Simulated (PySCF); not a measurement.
# What OPBE and PBE0 cost for C6H9BO2

C6H9BO2 (SMILES CC1=CCC=C1B(O)O) has 18 atoms, and is taken here as neutral and with spin multiplicity 1. An NMR calculation at the PBE0/pcSseg-1 level (198 basis functions) finished in 31 s in PySCF, on 1 thread of an Arm Neoverse V1.

Neighbour distances include: B–O 1.36 Å, C–C 1.34 to 1.49 Å, B–C 1.56 Å, O–H 0.96 Å. NMR calculations, run with PySCF 2.14.0 (with in-house routines). Settings: density fitting. Each run used 1 thread of an Arm Neoverse V1.

| Method | Basis | Mean C shielding (ppm) | Mean H shielding (ppm) | HOMO–LUMO gap (eV) | Wall time | Notes |
| --- | --- | --- | --- | --- | --- | --- |
| OPBE | MINI (54 functions) | 135.1 | 26.91 | 3.99 | 12 s | also field gradients and a triplet excitation |
| PBE0 | pcSseg-1 (198 functions) | 76.4 | 27.98 | 5.47 | 31 s |  |

No cost ratio is given, since the runs differ in settings.

Each time is the wall time of a single run on a shared host, where other jobs can slow it. The results hold for the settings shown, and need not be converged.
